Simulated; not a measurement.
How long does CCSD(T) take for C2H8BFSi?

C2H8BFSi (SMILES CB([SiH3])CF) has 13 atoms, and is taken here as neutral and with spin multiplicity 1. A run at the CCSD(T)/def2-TZVPP level (278 basis functions) finished in 3.6 min, on 4 threads of an Arm Neoverse V1. Every run below took under five minutes.

Neighbour distances include: B–Si 2.03 Å, C–F 1.39 Å, B–C 1.56 Å, Si–H 1.49 Å. Single points, run with an electronic-structure code. Each run used 4 threads of an Arm Neoverse V1.

Method     Basis                       Energy (hartree)  Correlation energy (hartree)  HOMO–LUMO gap (eV)  Dipole (D)  Wall time  Notes
PBE-D4     def2-TZVPP (278 functions)  −494.87924        –                             4.06                2.48        2.8 s      also forces
r²SCAN-D4  def2-TZVPP (278 functions)  −495.14348        –                             4.62                2.55        4.8 s      also forces
B3LYP-D4   def2-TZVPP (278 functions)  −495.33053        –                             5.91                2.57        5.5 s      also forces
PBE0-D4    def2-TZVPP (278 functions)  −494.93132        –                             6.27                –           3.2 s
ωB97X-V    def2-TZVPP (278 functions)  −495.17435        –                             10.84               –           8.5 s
B2PLYP     def2-TZVPP (278 functions)  −494.99687        –                             –                   –           6.0 s      9 frozen orbitals
MP2        def2-QZVPP (538 functions)  −494.42334        −0.88345                      –                   –           27 s       9 frozen orbitals
CCSD(T)    def2-TZVPP (278 functions)  −494.43233        −0.91054                      –                   –           3.6 min    9 frozen orbitals

At the same numerical settings on the same kind of machine, r²SCAN-D4/def2-TZVPP took about 1.7 times as long as PBE-D4/def2-TZVPP, and B3LYP-D4/def2-TZVPP about 2.0 times. No ratio to PBE-D4/def2-TZVPP is drawn for the other higher levels, since the runs differ in settings.

The CCSD(T)/def2-TZVPP run was launched with:
    dft run in.yaml --threads 4 --pin off --events-out ev --progress --plain --max-ram 10444MiB

Times are wall-clock times, each measured once on a shared host, where other jobs can slow it. The times of the program are those of a development build of December 2026. Unless noted, its times include a search for a lower state from other starts. Results belong to these settings; their convergence is not shown here.
